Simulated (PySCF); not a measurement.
# Timings for C8H6Se: ωB97X-D and PBE0

C8H6Se (SMILES C#Cc1c[se]cc1C=C) has 15 atoms, and is taken here as neutral and with spin multiplicity 1. A run at the PBE0/def2-SVP level (174 basis functions) took 12 s in PySCF, on 1 thread of an Arm Neoverse V2. Every run below took under a minute.

Neighbour distances: C–Se 1.85 Å, C–C 1.20 to 1.45 Å, C–H 1.05 to 1.08 Å. NMR calculation, run with PySCF 2.14.0 (with in-house routines). Settings: pcSseg-1 (207 functions); density fitting; continuum solvent, benzene. ωB97X-D took 41 s on 1 thread of an Arm Neoverse V2. Result: mean C shielding 60.3 ppm, mean H shielding 25.25 ppm, HOMO–LUMO gap 8.78 eV.

The geometry is the same as above. Single point, computed with PySCF 2.14.0 (with in-house routines). Settings: def2-SVP (174 functions); density fitting; continuum solvent, benzene. PBE0 took 12 s on 1 thread of an Arm Neoverse V2. Result: energy −2708.73510 hartree, HOMO–LUMO gap 5.42 eV, dipole 0.68 D.

Times are wall-clock times, each measured once on a shared host, where other jobs can slow it. Results belong to these settings; their convergence is not shown here.
